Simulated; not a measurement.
How long does CCSD(T) take for CoCl?

CoCl has 2 atoms, and is taken here as neutral and with spin multiplicity 1. A run at the CCSD(T)/def2-QZVPP level (170 basis functions) took 27 s, on one NVIDIA H100 GPU and 2 threads of an AMD EPYC 7R13 (Zen 3). Every run below took under a minute.

Neighbour distances: Co–Cl 2.09 Å. Single points, run with an electronic-structure code.

Method    Basis                       Energy (hartree)  Correlation energy (hartree)  Dipole (D)  Wall time  Hardware                                            Notes
PBE       def2-SVP (49 functions)     −1842.17911       –                             –           16 s       1 thread, Intel Xeon 6975P-C (Granite Rapids)       unrestricted
B97M-V    def2-SVP (49 functions)     −1842.18235       –                             –           46 s       1 thread, Intel Xeon 6975P-C (Granite Rapids)       unrestricted
r²SCAN    def2-SVP (49 functions)     −1842.56074       –                             4.15        35 s       1 thread, Intel Xeon 6975P-C (Granite Rapids)       unrestricted; also forces
HF        def2-SVP (49 functions)     −1840.53929       –                             –           12 s       1 thread, Intel Xeon 6975P-C (Granite Rapids)       unrestricted
B3LYP     def2-SVP (49 functions)     −1842.66260       –                             –           8.0 s      1 thread, Intel Xeon 6975P-C (Granite Rapids)       unrestricted
PBE0      def2-SVP (49 functions)     −1842.22458       –                             5.03        12 s       1 thread, Intel Xeon 6975P-C (Granite Rapids)       unrestricted; also forces
ωB97X-V   def2-SVP (49 functions)     −1842.38498       –                             –           21 s       1 thread, Intel Xeon 6975P-C (Granite Rapids)       unrestricted
B2PLYP    def2-SVP (49 functions)     −1842.13869       –                             –           22 s       1 thread, Intel Xeon 6975P-C (Granite Rapids)       14 frozen orbitals; unrestricted
RPA@PBE   def2-SVP (49 functions)     −1841.01486       −0.56434                      –           21 s       1 thread, Intel Xeon 6975P-C (Granite Rapids)       14 frozen orbitals; unrestricted
CCSD(T)   def2-TZVPP (106 functions)  −1841.35631       −0.55651                      –           49 s       1 × NVIDIA H100 + 2 threads, AMD EPYC 7R13 (Zen 3)  14 frozen orbitals
CCSD(T)   def2-QZVPP (170 functions)  −1841.44218       −0.59957                      –           27 s       1 × NVIDIA H100 + 2 threads, AMD EPYC 7R13 (Zen 3)  14 frozen orbitals
CCSDT(Q)  def2-SVP (49 functions)     −1840.83230       −0.40015                      –           37 s       1 thread, Intel Xeon 6975P-C (Granite Rapids)       14 frozen orbitals

No ratio to PBE/def2-SVP is drawn for the higher levels, because of different hardware or settings or searches for a lower state. ⟨S²⟩ of the unrestricted determinant reaches 1.97, against 0.00 for a pure spin state.

The CCSD(T)/def2-QZVPP run was launched with:
    dft run in.yaml --threads 2 --pin off --events-out ev --progress --plain --max-ram 16896MiB --backend cuda --devices 0, --max-vram 18GiB

Each time is the wall time of a single run on a shared host, where other jobs can slow it. Other jobs may have used the GPU too. The program was a development build of December 2026, and later builds may differ in speed. Unless noted, its times include a search for a lower state from other starts. The results hold for the settings shown, and need not be converged.
